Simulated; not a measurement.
# The cost of calculations on C2H3BGa

C2H3BGa has 7 atoms, and is taken here with a charge of +1 and with spin multiplicity 1. A run at the r²SCAN-D4/def2-SVP level (89 basis functions) finished in 1.4 s, on 2 threads of an Intel Xeon Platinum 8259CL (Cascade Lake). Every run below took under ten seconds.

Neighbour distances: Ga–C 2.32 Å, C–C 1.24 Å, B–C 1.47 Å, B–H 1.17 to 1.29 Å. Single points, run with an electronic-structure code. Hardware for each run: 2 threads of an Intel Xeon Platinum 8259CL (Cascade Lake).
- r²SCAN-D4 (def2-SVP, 89 functions; no search from other starts): 1.4 s; energy −2026.88153 hartree
- HF (STO-3G, 36 functions): 1.3 s; energy −2001.30128 hartree

No ratio is drawn from the two times, since the runs differ in settings.

The r²SCAN-D4/def2-SVP run was launched with `dft run input.yaml --threads 2 --pin off --max-ram 4350MiB --events-out events.jsonl --progress --plain --runs-dir runs`.

Times are wall-clock times, each measured once on a shared host, where other jobs can slow it. The times of the program are those of a development build of December 2026. Unless noted, its times include a search for a lower state from other starts. Results belong to these settings; their convergence is not shown here.
